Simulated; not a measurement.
# CaSe at 2 levels of theory: results, times and hardware

The system is a crystal of composition CaSe. A relaxation of cell and atoms at the r²SCAN+rVV10 level (8 atoms, 4×4×4 k mesh) finished in 45 s, on 2 threads of an AMD EPYC 7R13 (Zen 3). Every run below took under a minute.

Starting cell: 8 atoms, space group Fm-3m, edges of 5.868 Å, angles of 90°, 25.26 Å³ per atom. Relaxation of cell and atoms, computed with an electronic-structure code. Settings: plane waves to 500 eV with PAW; a 4×4×4 k mesh; no spin polarisation. r²SCAN+rVV10 took 45 s on 2 threads of an AMD EPYC 7R13 (Zen 3). Result: relaxed volume 25.79 Å³/atom, gap 2.45 eV.

Starting cell: 8 atoms, space group P2_13, edges of 5.940 Å, angles of 90°, 26.20 Å³ per atom. Relaxation of cell and atoms, run with an electronic-structure code. Settings: plane waves to 420 eV with PAW; a 4×4×4 k mesh; no spin polarisation. PBEsol took 34 s on 2 threads of an AMD EPYC 7R13 (Zen 3). Result: relaxed volume 25.26 Å³/atom, gap 1.88 eV.

The r²SCAN+rVV10 run was launched with `dft run input.yaml --threads 2 --pin off --max-ram 29491MiB --backend cpu --events-out ev --progress --plain --runs-dir out`.

Times are wall-clock times, each measured once on a shared host, where other jobs can slow it. The times of the program are those of a development build of December 2026. Gaps are read on the k mesh, which can miss the band edges. The results hold for the settings shown, and need not be converged.
